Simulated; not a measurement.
# The cost of calculations on BSi2F2

BSi2F2 (SMILES F[Si][B][Si]F) has 5 atoms, and is taken here as neutral and with spin multiplicity 2. A run at the r²SCAN-D4/def2-SVP level (78 basis functions) took 17 s, on 1 thread of an AMD EPYC (Zen 3).

Neighbour distances: Si–F 1.63 to 1.68 Å, B–Si 1.78 to 1.86 Å. Single points, computed with an electronic-structure code. Settings: unrestricted. Each one ran with 1 thread of an AMD EPYC (Zen 3).

| Method | Basis | Energy (hartree) | Wall time | Notes |
| --- | --- | --- | --- | --- |
| r²SCAN-D4 | def2-SVP (78 functions) | −802.91627 | 17 s | no search from other starts |
| HF | STO-3G (33 functions) | −791.42238 | 4.8 s |  |

No ratio is drawn from the two times, since the runs differ in settings. ⟨S²⟩ of the unrestricted determinant reaches 1.62, against 0.75 for a pure spin state.

The r²SCAN-D4/def2-SVP run was launched with `dft run input.yaml --threads 1 --pin off --max-ram 2610MiB --events-out events.jsonl --progress --plain --runs-dir runs`.

Each time is the wall time of a single run on a host shared with other jobs, which makes it rough. The program was a development build of December 2026, and later builds may differ in speed. Unless noted, its times include a search for a lower state from other starts. Results belong to these settings; their convergence is not shown here.
